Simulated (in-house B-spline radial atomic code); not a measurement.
System: U⁶⁺ (Z = 92, 86 electrons), configuration [Ne] 3s2 3p5 3d10 4s2 4p6 4d10 4f14 5s2 5p6 5d10 5f1 6s2 6p6 (3p1/2: 2, 3p3/2: 3, 5f5/2: 0.4286, 5f7/2: 0.5714). Theory: Dirac-Hartree-Fock, average of configuration, Fermi nucleus, basis-set limit (computed with an in-house B-spline radial code).

```
Z = 92
electrons = 86.0
configuration = 1s2 2s2 2p6 3s2 3p-2 3p+3 3d10 4s2 4p6 4d10 4f14 5s2 5p6 5d10 5f1 6s2 6p6
hamiltonian = dirac
method = hf
spin_polarised = False
nucleus = fermi
rms_radius = 5.8571
mass_number = 238
atomic_mass = 238.050786936
speed_of_light = 137.035999084
```

Wanted: the radial probability densities P² (large components) of 3p1/2 and 3p3/2, each times its occupation.

3p1/2: outer maximum at 0.127 bohr, ⟨r⟩ = 0.138 bohr, 1 node, eigenvalue −5404 eV; 3p3/2: outer maximum at 0.144 bohr, ⟨r⟩ = 0.157 bohr, 1 node, eigenvalue −4509 eV.

[The picture that belongs here is missing.]

Run time: the run behind this took 1.4 s of wall time on one thread (processor not recorded).
